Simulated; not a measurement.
# The cost of calculations on KC50

The system is a slab of composition KC50. A run at the r²SCAN+rVV10 level (51 atoms, 3×3×1 k mesh) finished in 96 s, on 8 threads of an Intel Xeon 6975P-C (Granite Rapids). Every run below took under five minutes.

Cell: 51 atoms, edges of 12.300, 12.300 and 20.000 Å, angles of 90°, 90° and 120°. Single points with forces, computed with an electronic-structure code. Settings: a 3×3×1 k mesh; no spin polarisation. Hardware for each run: 8 threads of an Intel Xeon 6975P-C (Granite Rapids).

| Method | Basis | Gap (eV) | Largest force (eV/Å) | Wall time |
| --- | --- | --- | --- | --- |
| LDA | PAW, 420 eV | none | 0.407 | 15 s |
| PBE | PAW, 420 eV | none | 0.020 | 15 s |
| r²SCAN+rVV10 | PAW, 500 eV | none | 0.077 | 96 s |

No ratio to PBE is drawn for r²SCAN+rVV10, since the runs differ in settings.

The r²SCAN+rVV10 run was launched with `dft run input.yaml --threads 8 --pin off --max-ram 14336MiB --backend cpu --events-out ev --progress --plain --runs-dir out`.

Times are wall-clock times, each measured once on a shared host, where other jobs can slow it. The times of the program are those of a development build of December 2026. The results hold for the settings shown, and need not be converged.
